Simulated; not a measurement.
# CH6BBrGe at 11 levels of theory: results, times and hardware

CH6BBrGe (SMILES B[CH]([GeH3])Br) has 10 atoms, and is taken here as neutral and with spin multiplicity 1. A run at the CCSD(T)/def2-TZVPP level (242 basis functions) needed 4.2 min, on 4 threads of an Arm Neoverse V1.

Neighbour distances include: C–Br 1.94 Å, Ge–C 2.01 Å, B–C 1.52 Å, Ge–H 1.53 to 1.54 Å. Single points, computed with an electronic-structure code. Each run used 4 threads of an Arm Neoverse V1.

| Method | Basis | Energy (hartree) | Correlation energy (hartree) | HOMO–LUMO gap (eV) | Dipole (D) | Wall time | Notes |
| --- | --- | --- | --- | --- | --- | --- | --- |
| LDA | def2-TZVPP (242 functions) | −4710.30052 | – | 3.64 | – | 1.4 s |  |
| revPBE-D4 | def2-TZVPP (242 functions) | −4717.33541 | – | 3.82 | – | 2.4 s |  |
| B97M-V | def2-TZVPP (242 functions) | −4716.88093 | – | 4.38 | – | 12 s |  |
| r²SCAN-D4 | def2-TZVPP (242 functions) | −4717.64934 | – | 4.34 | 1.70 | 6.0 s | also forces |
| CAM-B3LYP-D4 | def2-TZVPP (242 functions) | −4717.92508 | – | 8.29 | – | 4.7 s |  |
| HSE06-D4 | def2-TZVPP (242 functions) | −4717.07323 | – | 5.14 | – | 4.3 s |  |
| PBE0-D4 | def2-TZVPP (242 functions) | −4717.07360 | – | 5.91 | – | 3.9 s |  |
| PBE-QIDH | def2-TZVPP (242 functions) | −4716.42322 | – | – | – | 7.5 s | 20 frozen orbitals |
| MP2 | def2-QZVPP (472 functions) | −4715.33557 | −1.41699 | – | – | 29 s | 20 frozen orbitals |
| RPA@PBE | def2-TZVPP (242 functions) | −4715.09120 | −1.33180 | – | – | 6.0 s | 20 frozen orbitals |
| CCSD(T) | def2-TZVPP (242 functions) | −4714.71085 | −0.88679 | – | – | 4.2 min | 20 frozen orbitals |

At the same numerical settings on the same kind of machine, PBE-QIDH/def2-TZVPP took about 5.2 times as long as LDA/def2-TZVPP, RPA@PBE/def2-TZVPP about 4.1 times and CCSD(T)/def2-TZVPP about 170 times. No ratio to LDA/def2-TZVPP is drawn for r²SCAN-D4/def2-TZVPP or MP2/def2-QZVPP, since the runs differ in settings.

Times are wall-clock times, each measured once on a host shared with other jobs, which makes it rough. The program was a development build of December 2026, and later builds may differ in speed. Unless noted, its times include a search for a lower state from other starts. The results hold for the settings shown, and need not be converged.
